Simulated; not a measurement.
C3H7N3Si at 3 levels of theory: results, times and hardware

C3H7N3Si (SMILES Cc1nncn1[SiH3]) has 14 atoms, and is taken here as neutral and with spin multiplicity 1. A run at the CCSD(T)/def2-SVP level (137 basis functions) finished in 25 s, on 4 threads of an Arm Neoverse V1. Every run below took under a minute.

Neighbour distances include: Si–N 1.78 Å, N–N 1.37 Å, C–N 1.31 to 1.39 Å, C–C 1.49 Å. Single points, run with an electronic-structure code. Each run used 4 threads of an Arm Neoverse V1.

Method   Basis                       Energy (hartree)  Correlation energy (hartree)  Wall time  Notes
MP2      def2-TZVPP (326 functions)  −571.28350        −1.21256                      15 s       11 frozen orbitals
CCSD(T)  def2-SVP (137 functions)    −570.72471        −1.07803                      25 s       11 frozen orbitals

No ratio is drawn from the two times, since the runs differ in settings.

Another geometry was used too. Neighbour distances include: Si–N 1.75 Å, N–N 1.35 Å, C–N 1.29 to 1.38 Å, C–C 1.48 Å. Single point, run with an electronic-structure code. Settings: def2-SVP (137 functions); no search from other starts. r²SCAN-D4 took 1.9 s on 4 threads of an Arm Neoverse V1. Result: energy −571.78711 hartree.

The CCSD(T)/def2-SVP run was launched with:
    dft run input.yaml --threads 4 --pin off --max-ram 7830MiB --events-out events.jsonl --progress --plain --runs-dir runs

Times are wall-clock times, each measured once on a shared host, where other jobs can slow it. The times of the program are those of a development build of December 2026. Unless noted, its times include a search for a lower state from other starts. The results hold for the settings shown, and need not be converged.
